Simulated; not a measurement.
# C2H4Br2 at 2 levels of theory: results, times and hardware

C2H4Br2 (SMILES Br.C=CBr) has 8 atoms, and is taken here as neutral and with spin multiplicity 1. A run at the r²SCAN-D4/def2-SVP level (112 basis functions) took 0.92 s, on 2 threads of an Intel Xeon 6975P-C (Granite Rapids). Every run below took under ten seconds.

Neighbour distances: C–Br 1.89 Å, C–C 1.32 Å, Br–H 1.40 Å, C–H 1.08 Å. No bond of normal length joins C2H3Br and HBr, which come within 2.84 Å. Single points, run with an electronic-structure code. Each one ran with 2 threads of an Intel Xeon 6975P-C (Granite Rapids).
- r²SCAN-D4 (def2-SVP, 112 functions; no search from other starts): 0.92 s; energy −5226.14953 hartree
- HF (STO-3G, 50 functions): 0.16 s; energy −5166.39944 hartree

No cost ratio is given, since the runs differ in settings.

The r²SCAN-D4/def2-SVP run was launched with `dft run input.yaml --threads 2 --pin off --max-ram 4350MiB --events-out events.jsonl --progress --plain --runs-dir runs`.

Each time is the wall time of a single run on a host shared with other jobs, which makes it rough. The program was a development build of December 2026, and later builds may differ in speed. Unless noted, its times include a search for a lower state from other starts. The results hold for the settings shown, and need not be converged.
